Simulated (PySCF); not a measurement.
C5H3FNO at 2 levels of theory: results, times and hardware

C5H3FNO (SMILES C=CC(C#N)=C([O-])F) has 11 atoms, and is taken here with a charge of −1 and with spin multiplicity 1. A TDDFT calculation at the PBE0/def2-SVPD level (190 basis functions) needed 24 s in PySCF, on 1 thread of an Arm Neoverse V1. Every run below took under a minute.

Neighbour distances include: C–F 1.44 Å, C–O 1.21 Å, C–N 1.16 Å, C–C 1.34 to 1.44 Å. TDDFT calculations with polarisability, computed with PySCF 2.14.0 (with in-house routines). Settings: def2-SVPD (190 functions); density fitting. Each one ran with 1 thread of an Arm Neoverse V1.

Method  Lowest singlet excitation (eV)  HOMO–LUMO gap (eV)  Wall time  Notes
BP86    4.40                            3.74                31 s       3 singlets and 2 triplets
PBE0    4.68                            5.60                24 s       6 singlets and 2 triplets

No ratio is drawn from the two times, since the runs differ in settings.

Times are wall-clock times, each measured once on a host shared with other jobs, which makes it rough. Results belong to these settings; their convergence is not shown here.
